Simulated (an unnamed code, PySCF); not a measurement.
# What r²SCAN cost for C6H6Cl2

C6H6Cl2 (SMILES ClC=C1C=C(CCl)C1) has 14 atoms, and is taken here as neutral and with spin multiplicity 1.

Neighbour distances: C–Cl 1.72 to 1.81 Å, C–C 1.32 to 1.52 Å, C–H 1.07 to 1.09 Å. Single points, computed with the unnamed code. Hardware for each run: 4 threads of an Arm Neoverse V1.
- r²SCAN-D4 (def2-SVP, 150 functions; no search from other starts): 2.1 s; energy −1151.92066 hartree
- HF (STO-3G, 54 functions): 0.22 s; energy −1136.98902 hartree

No cost ratio is given, since the runs differ in settings.

Another geometry was used too. Neighbour distances: C–Cl 1.72 to 1.81 Å, C–C 1.32 to 1.53 Å, C–H 1.07 to 1.09 Å. NMR calculation, run with PySCF 2.14.0 (with in-house routines). Settings: pcSseg-1 (180 functions); density fitting; continuum solvent, dichloromethane; mPW1PW91. Result: mean C shielding 77.9 ppm, mean H shielding 26.99 ppm, HOMO–LUMO gap 5.40 eV.

The r²SCAN-D4/def2-SVP run was launched with `dft run input.yaml --threads 4 --pin off --max-ram 7830MiB --events-out events.jsonl --progress --plain --runs-dir runs`.

Each time is the wall time of a single run on a shared host, where other jobs can slow it. The unnamed code was a development build of December 2026, and later builds may differ in speed. Unless noted, its times include a search for a lower state from other starts. Results belong to these settings; their convergence is not shown here.
